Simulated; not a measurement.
# C5H15GeN3 at 3 levels of theory: results, times and hardware

C5H15GeN3 has 24 atoms, and is taken here as neutral and with spin multiplicity 3, which need not be its ground state. A run at the PBE0-D4/def2-TZVP level (386 basis functions) finished in 49 s, on 4 threads of an Arm Neoverse V2. Every run below took under a minute.

Neighbour distances include: Ge–N 1.83 to 1.84 Å, Ge–C 1.94 Å, C–N 1.45 Å, C–C 1.34 Å. Single points, computed with an electronic-structure code. Settings: def2-TZVP (386 functions); unrestricted; no search from other starts. Each one ran with 4 threads of an Arm Neoverse V2.

| Method | Energy (hartree) | Wall time | Notes |
| --- | --- | --- | --- |
| PBE-D4 | −2440.03531 | 15 s | started from an earlier run |
| r²SCAN-D4 | −2440.59405 | 31 s | started from an earlier run |
| PBE0-D4 | −2440.12775 | 49 s |  |

No ratio to PBE-D4 is drawn for r²SCAN-D4 or PBE0-D4, because of different settings or a start from an earlier run.

The PBE0-D4 run was launched with `dft run in.yaml --threads 4 --pin off --events-out ev --progress --plain --max-ram 6963MiB`.

Times are wall-clock times, each measured once on a host shared with other jobs, which makes it rough. The times of the program are those of a development build of December 2026. Results belong to these settings; their convergence is not shown here.
